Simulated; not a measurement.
# SnGe5 at 3 levels of theory: results, times and hardware

SnGe5 has 6 atoms, and is taken here with a charge of −1 and with spin multiplicity 2. A run at the PBE0-D4/def2-SVP level (186 basis functions) finished in 35 s, on 4 threads of an Intel Xeon at 2.5 GHz.

Neighbour distances: Sn–Ge 2.68 Å, Ge–Ge 2.54 to 2.92 Å. Single points, run with an electronic-structure code. Settings: def2-SVP (186 functions); unrestricted; no search from other starts; core potential. Each one ran with 4 threads of an Intel Xeon at 2.5 GHz.
- PBE-D4 (started from an earlier run): 14 s; energy −10596.69015 hartree
- PBE0-D4: 35 s; energy −10596.93928 hartree

No ratio is drawn from the two times, since the runs differ in settings. The highest filled level lies above zero in at least one run, where the extra charge is then held only by the finite basis.

The starting geometry is the same as above. Geometry optimisation, run with an electronic-structure code. Settings: def2-SVPD (222 functions); unrestricted; no search from other starts; core potential. r²SCAN-D4 took 2.6 min on 4 threads of an Intel Xeon at 2.5 GHz. Result: energy −10598.31409 hartree.

The PBE0-D4/def2-SVP run was launched with `dft run in.yaml --threads 4 --pin off --events-out ev --progress --plain --max-ram 4787MiB`.

Each time is the wall time of a single run on a shared host, where other jobs can slow it. The program was a development build of December 2026, and later builds may differ in speed. The results hold for the settings shown, and need not be converged.
